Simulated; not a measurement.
# How long does r²SCAN take for Al2NH3F?

Al2NH3F (SMILES [NH2][AlH][Al+][F]) has 7 atoms, and is taken here with a charge of +1 and with spin multiplicity 1. A run at the r²SCAN-D4/def2-SVP level (79 basis functions) took 3.9 s, on 1 thread of an AMD EPYC (Zen 3). Every run below took under ten seconds.

Neighbour distances include: Al–Al 2.58 Å, Al–F 1.63 Å, Al–N 1.76 Å, Al–H 1.54 Å. Single points, run with an electronic-structure code. Each one ran with 1 thread of an AMD EPYC (Zen 3).
- r²SCAN-D4 (def2-SVP, 79 functions; no search from other starts): 3.9 s; energy −640.66443 hartree, HOMO–LUMO gap 2.63 eV
- HF (STO-3G, 31 functions): 0.48 s; energy −631.47783 hartree

No cost ratio is given, since the runs differ in settings.

The r²SCAN-D4/def2-SVP run was launched with `dft run input.yaml --threads 1 --pin off --max-ram 2610MiB --events-out events.jsonl --progress --plain --runs-dir runs`.

Times are wall-clock times, each measured once on a shared host, where other jobs can slow it. The program was a development build of December 2026, and later builds may differ in speed. Unless noted, its times include a search for a lower state from other starts. Results belong to these settings; their convergence is not shown here.
